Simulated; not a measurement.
C5H5Cl2NbO at 3 levels of theory: results, times and hardware

C5H5Cl2NbO has 14 atoms, and is taken here with a charge of +1 and with spin multiplicity 2. A run at the B3LYP-D4/def2-TZVP level (330 basis functions) needed 34 s, on 4 threads of an Arm Neoverse V1, building on an earlier run. Every run below took under a minute.

Neighbour distances include: Nb–Cl 2.33 Å, Nb–O 1.72 Å, Nb–C 2.42 to 2.59 Å, C–C 1.42 to 1.43 Å. Single points, run with an electronic-structure code. Settings: def2-TZVP (330 functions); unrestricted; no search from other starts; core potential. Each run used 4 threads of an Arm Neoverse V1.

Method    Energy (hartree)  Wall time  Notes
PBE-D4    −1245.51302       18 s       started from an earlier run
B3LYP-D4  −1246.22442       34 s       started from an earlier run
PBE0-D4   −1245.54082       40 s

No ratio to PBE-D4 is drawn for B3LYP-D4 or PBE0-D4, because of different settings or a start from an earlier run.

The B3LYP-D4 run was launched with:
    dft run in.yaml --threads 4 --pin off --events-out ev --progress --plain --max-ram 4787MiB

Each time is the wall time of a single run on a host shared with other jobs, which makes it rough. The times of the program are those of a development build of December 2026. Results belong to these settings; their convergence is not shown here.
